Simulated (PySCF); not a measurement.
GdN2H4: results and run times by method

GdN2H4 has 7 atoms, and is taken here as neutral and with spin multiplicity 1. A run at the B3LYP level (79 basis functions) finished in 3.4 s in PySCF, on 2 threads of an Arm Neoverse V1, building on an earlier run.

Neighbour distances: Gd–N 2.29 Å, N–H 1.02 Å. Single points with forces, run with PySCF 2.14.0. Settings: Gd lcecp-0-SVP with ECP54, N def2-SVP, H def2-SVP (79 functions); density fitting; 8 f electrons in the core, outside the multiplicity; started from an earlier run. Each one ran with 2 threads of an Arm Neoverse V1.

Method  Energy (hartree)  HOMO–LUMO gap (eV)  Dipole (D)  Wall time
r²SCAN  −141.68497        2.59                4.94        4.8 s
B3LYP   −141.75499        3.22                4.93        3.4 s

No ratio is drawn from the two times, because of a start from an earlier run.

The B3LYP run was launched with:
    OMP_NUM_THREADS=2 python run.py

Times are wall-clock times, each measured once on a host shared with other jobs, which makes it rough. The results hold for the settings shown, and need not be converged.
